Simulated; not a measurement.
# GeSi2NH3: results and run times by method

GeSi2NH3 has 7 atoms, and is taken here as neutral and with spin multiplicity 1. A run at the CCSD(T)/def2-SVP level (97 basis functions) finished in 21 s, on 1 thread of an Arm Neoverse N1. Every run below took under a minute.

Neighbour distances include: Ge–Si 2.41 to 2.63 Å, Ge–N 2.33 Å, Si–N 1.63 to 1.73 Å, Ge–H 1.59 Å. Single points, computed with an electronic-structure code. Hardware for each run: 1 thread of an Arm Neoverse N1.
- PBE0 (def2-TZVPD, 204 functions; also forces): 30 s; energy −2712.00228 hartree, HOMO–LUMO gap 4.51 eV, dipole 0.62 D
- MP2 (def2-TZVPP, 205 functions; 20 frozen orbitals): 18 s; energy −2710.11597 hartree, correlation energy −0.67537 hartree
- CCSD(T) (def2-SVP, 97 functions; 20 frozen orbitals): 21 s; energy −2709.52240 hartree, correlation energy −0.62183 hartree

No ratio to PBE0/def2-TZVPD is drawn for MP2/def2-TZVPP or CCSD(T)/def2-SVP, since the runs differ in settings.

The CCSD(T)/def2-SVP run was launched with `dft run input.yaml --threads 1 --pin off --max-ram 2610MiB --events-out events.jsonl --progress --plain --runs-dir runs`.

Times are wall-clock times, each measured once on a host shared with other jobs, which makes it rough. The times of the program are those of a development build of December 2026. Unless noted, its times include a search for a lower state from other starts. Results belong to these settings; their convergence is not shown here.
